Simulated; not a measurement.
# C2HCl2FGe at 12 levels of theory: results, times and hardware

C2HCl2FGe (SMILES C#[C][Ge]([F])([Cl])[Cl]) has 7 atoms, and is taken here as neutral and with spin multiplicity 1. A run at the CCSD(T)/def2-TZVPP level (239 basis functions) took 4.1 min, on 4 threads of an Arm Neoverse V2. Every run below took under five minutes.

Neighbour distances include: Ge–Cl 2.11 Å, Ge–F 1.72 Å, Ge–C 1.87 Å, C–C 1.20 Å. Single points, run with an electronic-structure code. Each one ran with 4 threads of an Arm Neoverse V2.

| Method | Basis | Energy (hartree) | Correlation energy (hartree) | HOMO–LUMO gap (eV) | Dipole (D) | Wall time | Notes |
| --- | --- | --- | --- | --- | --- | --- | --- |
| LDA | def2-TZVPP (239 functions) | −3166.75794 | – | 5.64 | – | 1.4 s |  |
| revPBE-D4 | def2-TZVPP (239 functions) | −3173.85838 | – | 5.79 | – | 2.2 s |  |
| B97M-V | def2-TZVPP (239 functions) | −3173.56997 | – | 6.37 | – | 10 s |  |
| r²SCAN-D4 | def2-TZVPP (239 functions) | −3174.07507 | – | 6.27 | 2.65 | 6.0 s | also forces |
| HF | ANO-RCC-VTZP (215 functions) | −3194.98927 | – | – | – | 2.7 s | density fitting |
| CAM-B3LYP-D4 | def2-TZVPP (239 functions) | −3174.31743 | – | 10.48 | – | 5.0 s |  |
| HSE06-D4 | def2-TZVPP (239 functions) | −3173.45556 | – | 7.23 | – | 4.8 s |  |
| PBE0-D4 | def2-TZVPP (239 functions) | −3173.47852 | – | 8.02 | – | 4.2 s |  |
| B2PLYP | def2-TZVPP (239 functions) | −3173.48923 | – | – | – | 7.0 s | 22 frozen orbitals |
| MP2 | def2-QZVPP (430 functions) | −3171.88227 | −1.50485 | – | – | 24 s | 22 frozen orbitals |
| RPA@PBE | def2-TZVPP (239 functions) | −3172.01489 | −1.79721 | – | – | 6.0 s | 22 frozen orbitals |
| CCSD(T) | def2-TZVPP (239 functions) | −3171.54440 | −1.24165 | – | – | 4.1 min | 22 frozen orbitals |

With matching settings and hardware, B2PLYP/def2-TZVPP took about 5.0 times as long as LDA/def2-TZVPP, RPA@PBE/def2-TZVPP about 4.3 times and CCSD(T)/def2-TZVPP about 180 times. No ratio to LDA/def2-TZVPP is drawn for r²SCAN-D4/def2-TZVPP or MP2/def2-QZVPP, since the runs differ in settings.

The CCSD(T)/def2-TZVPP run was launched with `dft run in.yaml --threads 4 --pin off --events-out ev --progress --plain --max-ram 10444MiB`.

Each time is the wall time of a single run on a host shared with other jobs, which makes it rough. The program was a development build of December 2026, and later builds may differ in speed. Unless noted, its times include a search for a lower state from other starts. Results belong to these settings; their convergence is not shown here.
